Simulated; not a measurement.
# What PBE and r²SCAN cost for Sc2RuAg

The system is a crystal of composition Sc2RuAg. A relaxation of cell and atoms at the r²SCAN level (4 atoms, 12×12×12 k mesh) needed 38 s, on 1 thread of an Intel Xeon 6975P-C (Granite Rapids).

Starting cell: 4 atoms, space group Fm-3m, edges of 4.661 Å, angles of 60°, 17.90 Å³ per atom. Relaxations of cell and atoms, computed with an electronic-structure code. Settings: a 12×12×12 k mesh; no spin polarisation.

| Method | Basis | Relaxed volume (Å³/atom) | Gap (eV) | Wall time | Hardware |
| --- | --- | --- | --- | --- | --- |
| PBE | PAW, 420 eV | 18.14 | none | 44 s | 1 thread, Arm Neoverse V1 |
| r²SCAN | PAW, 500 eV | 17.82 | none | 38 s | 1 thread, Intel Xeon 6975P-C (Granite Rapids) |

No ratio is drawn from the two times, since the runs differ in hardware and settings.

The r²SCAN run was launched with `dft run input.yaml --threads 1 --pin off --max-ram 2560MiB --backend cpu --events-out ev --progress --plain --runs-dir out`.

Times are wall-clock times, each measured once on a shared host, where other jobs can slow it. The times of the program are those of a development build of December 2026. Results belong to these settings; their convergence is not shown here.
